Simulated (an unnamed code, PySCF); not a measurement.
# What BLYP and PBE0 cost for C5H9N3

C5H9N3 (SMILES Cc1nn(C)nc1C) has 17 atoms, and is taken here as neutral and with spin multiplicity 1. An NMR calculation at the PBE0/pcSseg-1 level (181 basis functions) needed 24 s in PySCF, on 1 thread of an Arm Neoverse V1.

Neighbour distances: N–N 1.31 Å, C–N 1.33 to 1.43 Å, C–C 1.41 to 1.48 Å, C–H 1.09 Å. NMR calculations with field gradients, computed with PySCF 2.14.0 (with in-house routines). Settings: density fitting.

| Method | Basis | Mean C shielding (ppm) | Mean H shielding (ppm) | HOMO–LUMO gap (eV) | Wall time | Hardware | Notes |
| --- | --- | --- | --- | --- | --- | --- | --- |
| BLYP | 6-311G** (198 functions) | 110.9 | 29.28 | 5.00 | 33 s | 1 thread, Intel Xeon Platinum 8488C (Sapphire Rapids) | continuum solvent, chloroform; also a triplet excitation |
| PBE0 | pcSseg-1 (181 functions) | 115.2 | 28.77 | 7.20 | 24 s | 1 thread, Arm Neoverse V1 |  |

No ratio is drawn from the two times, since the runs differ in hardware and settings.

Neighbour distances: N–N 1.31 Å, C–N 1.33 to 1.43 Å, C–C 1.41 to 1.48 Å, C–H 1.09 Å. Single point, computed with the unnamed code. Settings: def2-SVP (157 functions); no search from other starts. r²SCAN-D4 result: energy −359.71774 hartree.

The r²SCAN-D4/def2-SVP run was launched with `dft run input.yaml --threads 4 --pin off --max-ram 7830MiB --events-out events.jsonl --progress --plain --runs-dir runs`.

Each time is the wall time of a single run on a shared host, where other jobs can slow it. The unnamed code was a development build of December 2026. The results hold for the settings shown, and need not be converged.
